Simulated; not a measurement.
# YCuTe2: results and run times by method

The system is a crystal of composition YCuTe2. A run at the HSE06 level (8 atoms, 4×4×4 k mesh) finished in 3.2 min, on one NVIDIA H100 GPU and 2 threads of an AMD EPYC 7R13 (Zen 3). Every run below took under five minutes.

Cell: 8 atoms, space group I4_1/amd, edges of 7.261 Å, angles of 130.5°, 130.5° and 72.5°, 27.00 Å³ per atom. Single points with forces, stress and bands on a path, computed with an electronic-structure code. Settings: no spin polarisation.

| Method | Basis | k mesh | Gap (eV) | Pressure (GPa) | Largest force (eV/Å) | Wall time | Hardware |
| --- | --- | --- | --- | --- | --- | --- | --- |
| PBE | PAW, 420 eV | 6×6×6 | 0.20 | 0.2 | 0.043 | 26 s | 2 threads, AMD EPYC 7R13 (Zen 3) |
| r²SCAN | PAW, 500 eV | 6×6×6 | 0.40 | 0.0 | 0.001 | 30 s | 2 threads, AMD EPYC 7R13 (Zen 3) |
| HSE06 | PAW, 420 eV | 4×4×4 | 0.90 | 0.1 | 0.130 | 3.2 min | 1 × NVIDIA H100 + 2 threads, AMD EPYC 7R13 (Zen 3) |
| PBE0 | PAW, 420 eV | 4×4×4 | 1.54 | 0.1 | 0.136 | 2.6 min | 1 × NVIDIA H100 + 2 threads, AMD EPYC 7R13 (Zen 3) |

No ratio to PBE is drawn for r²SCAN, HSE06 or PBE0, since the runs differ in hardware or settings.

Starting cell: 8 atoms, space group I4_1/amd, edges of 7.271 Å, angles of 130.6°, 130.6° and 72.5°, 27.09 Å³ per atom. Relaxation of cell and atoms, run with an electronic-structure code. Settings: plane waves to 500 eV with PAW; a 6×6×6 k mesh; no spin polarisation. r²SCAN took 88 s on 2 threads of an AMD EPYC 7R13 (Zen 3). Result: relaxed volume 27.00 Å³/atom, gap 0.40 eV.

The r²SCAN (relaxation) run was launched with `dft run input.yaml --threads 2 --pin off --max-ram 29491MiB --backend cpu --events-out ev --progress --plain --runs-dir out`.

Each time is the wall time of a single run on a host shared with other jobs, which makes it rough. Other jobs may have used the GPU too. The times of the program are those of a development build of December 2026. Gaps are read on the k mesh, which can miss the band edges. Results belong to these settings; their convergence is not shown here.
